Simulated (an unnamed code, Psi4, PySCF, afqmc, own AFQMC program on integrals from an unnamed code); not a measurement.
How long does AFQMC/CISD take for P2H4?

P2H4 has 6 atoms, and is taken here with a charge of +1 and with spin multiplicity 2. A run at the AFQMC/CISD/def2-TZVP level (98 basis functions) took 2.4 min in afqmc, on one NVIDIA H100 GPU and 2 threads of an AMD EPYC 7R13 (Zen 3), building on an earlier run.

Neighbour distances: P–P 2.23 Å, P–H 1.42 Å. Single points, computed with the unnamed code. Settings: unrestricted.

Method    Basis                       Energy (hartree)  Correlation energy (hartree)  Notes
PBE       aug-cc-pVDZ (90 functions)  −684.44445        –
SVWN5     aug-cc-pVDZ (90 functions)  −682.20553        –
r²SCAN    aug-cc-pVDZ (90 functions)  −684.71237        –
HF        aug-cc-pVDZ (90 functions)  −683.49331        –
B3LYP     aug-cc-pVDZ (90 functions)  −684.80590        –
HSE06     aug-cc-pVDZ (90 functions)  −684.49118        –
PBE0      aug-cc-pVDZ (90 functions)  −684.50521        –
PBE-QIDH  aug-cc-pVDZ (90 functions)  −684.30859        –                             10 frozen orbitals
MP2       aug-cc-pVDZ (90 functions)  −683.72877        −0.23545                      10 frozen orbitals
RPA@PBE   aug-cc-pVDZ (90 functions)  −683.93686        −0.47329                      10 frozen orbitals
CCSD(T)   aug-cc-pVDZ (90 functions)  −683.78729        −0.29398                      10 frozen orbitals
CCSDT     STO-3G (22 functions)       −676.04305        −0.11770                      10 frozen orbitals
CCSDT(Q)  STO-3G (22 functions)       −676.04317        −0.11783                      10 frozen orbitals
CCSDTQ    STO-3G (22 functions)       −676.04321        −0.11786                      10 frozen orbitals
full CI   STO-3G (22 functions)       −676.04322        –                             10 frozen orbitals

No ratio to PBE/aug-cc-pVDZ is drawn for the higher levels, because of different hardware or settings or searches for a lower state. MP2/aug-cc-pVDZ gives 80 % of the correlation energy of CCSD(T)/aug-cc-pVDZ.

The geometry is the same as above. Single points, computed with Psi4 1.11. Settings: aug-cc-pVDZ (90 functions); unrestricted.

Method      Energy (hartree)  Correlation energy (hartree)  Notes
revPBE      −684.64448        –                             also forces
r²SCAN      −684.71235        –                             also forces
HF          −683.49331        –                             also forces
PBE0        −684.50521        –                             also forces
DSD-PBEP86  −684.14639        –                             10 frozen orbitals; density fitting for correlation
MP2         −683.72877        −0.23545                      10 frozen orbitals
MP3         −683.76724        −0.27393                      10 frozen orbitals
CCSD(T)     −683.78729        −0.29398                      10 frozen orbitals

MP2 gives 80 % of the correlation energy of CCSD(T).

Another geometry was used too. Neighbour distances: P–P 2.25 Å, P–H 1.43 Å. The geometry need not be a minimum. Single point, computed with afqmc (an in-house AFQMC program). Settings: def2-TZVP (98 functions); unrestricted; 13 correlated electrons; integrals made beforehand. AFQMC/CISD (phaseless, with the CISD trial state; statistical error 0.21 millihartree; time includes a release of the constraint) took 2.4 min on one NVIDIA H100 GPU and 2 threads of an AMD EPYC 7R13 (Zen 3). Result: energy −683.84691 hartree.

Neighbour distances: P–P 2.23 Å, P–H 1.42 Å. Single points, computed with PySCF 2.14.0. Settings: unrestricted. Each one ran with 1 thread of an Arm Neoverse V1.

Method   Basis                       Energy (hartree)  Correlation energy (hartree)  Notes
PBE      aug-cc-pVDZ (90 functions)  −684.44445        –
r²SCAN   aug-cc-pVDZ (90 functions)  −684.71236        –
B3LYP    aug-cc-pVDZ (90 functions)  −684.80590        –
B2PLYP   aug-cc-pVDZ (90 functions)  −684.49488        –                             10 frozen orbitals
MP2      STO-6G (22 functions)       −681.26070        −0.07805                      10 frozen orbitals
CISD     STO-6G (22 functions)       −681.29132        −0.10867                      10 frozen orbitals
CCSD(T)  aug-cc-pVDZ (90 functions)  −683.78729        −0.29398                      10 frozen orbitals
CCSDT    STO-6G (22 functions)       −681.30163        −0.11897                      10 frozen orbitals

The AFQMC/CISD/def2-TZVP run was launched with:
    afqmc ham --method phaseless --trial cisd --walkers 1400 --populations 20 --least-time 60 --time-step 0.005 --steps-per-block 50 --equilibration-blocks 28 --max-blocks 4000 --target-error 0.00021 --factor-cut 1e-05 --start spin_pure --seed 6261 --release-times 0.24,0.51,0.99,1.62,2.4 --release-step 0.03 --release-every 3 --taylor-order 6

Each time is the wall time of a single run on a shared host, where other jobs can slow it. Other jobs may have used the GPU too. Results belong to these settings; their convergence is not shown here.
